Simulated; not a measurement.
# AlGeSiH5F at 2 levels of theory: results, times and hardware

AlGeSiH5F (SMILES [F][AlH][GeH2][SiH2+]) has 9 atoms, and is taken here with a charge of +1 and with spin multiplicity 1. A run at the r²SCAN-D4/def2-SVP level (107 basis functions) needed 1.3 s, on 2 threads of an Intel Xeon 6975P-C (Granite Rapids). Every run below took under ten seconds.

Neighbour distances include: Ge–Si 2.39 Å, Al–Ge 2.49 Å, Al–F 1.63 Å, Ge–H 1.52 to 1.54 Å. Single points, run with an electronic-structure code. Hardware for each run: 2 threads of an Intel Xeon 6975P-C (Granite Rapids).
- r²SCAN-D4 (def2-SVP, 107 functions; no search from other starts): 1.3 s; energy −2710.90305 hartree, HOMO–LUMO gap 2.44 eV
- HF (STO-3G, 46 functions): 0.16 s; energy −2677.19809 hartree

No cost ratio is given, since the runs differ in settings.

The r²SCAN-D4/def2-SVP run was launched with `dft run input.yaml --threads 2 --pin off --max-ram 4350MiB --events-out events.jsonl --progress --plain --runs-dir runs`.

Each time is the wall time of a single run on a shared host, where other jobs can slow it. The times of the program are those of a development build of December 2026. Unless noted, its times include a search for a lower state from other starts. The results hold for the settings shown, and need not be converged.
